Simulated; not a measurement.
# The cost of calculations on SO3

The system is a periodic cell of composition SO3. A run at the r²SCAN level (48 atoms, 2×2×5 k mesh) needed 2.4 min, on 4 threads of an Arm Neoverse V2.

Starting cell: 48 atoms, space group Pna2_1, edges of 10.820, 12.384 and 5.191 Å, angles of 90°, 14.49 Å³ per atom. Relaxation of the atoms, run with an electronic-structure code. Further output: populations and field gradients. Settings: plane waves to 420 eV with PAW; a 2×2×5 k mesh; no spin polarisation. PBE took 5.7 min on 4 threads of an Arm Neoverse V2. Result: gap 5.15 eV.

Cell: 48 atoms, space group Pna2_1, edges of 10.820, 12.384 and 5.191 Å, angles of 90°, 14.49 Å³ per atom. Single point with forces, stress, populations and field gradients, run with an electronic-structure code. Settings: plane waves to 500 eV with PAW; a 2×2×5 k mesh; no spin polarisation. r²SCAN took 2.4 min on 4 threads of an Arm Neoverse V2. Result: gap 5.79 eV, pressure −3.7 GPa, largest force 0.967 eV/Å.

The forces show that the atoms are well away from equilibrium.

The r²SCAN run was launched with `dft run input.yaml --threads 4 --pin off --max-ram 8192MiB --backend cpu --events-out ev --progress --plain --runs-dir out`.

Times are wall-clock times, each measured once on a host shared with other jobs, which makes it rough. The times of the program are those of a development build of December 2026. Gaps are read on the k mesh, which can miss the band edges. The results hold for the settings shown, and need not be converged.
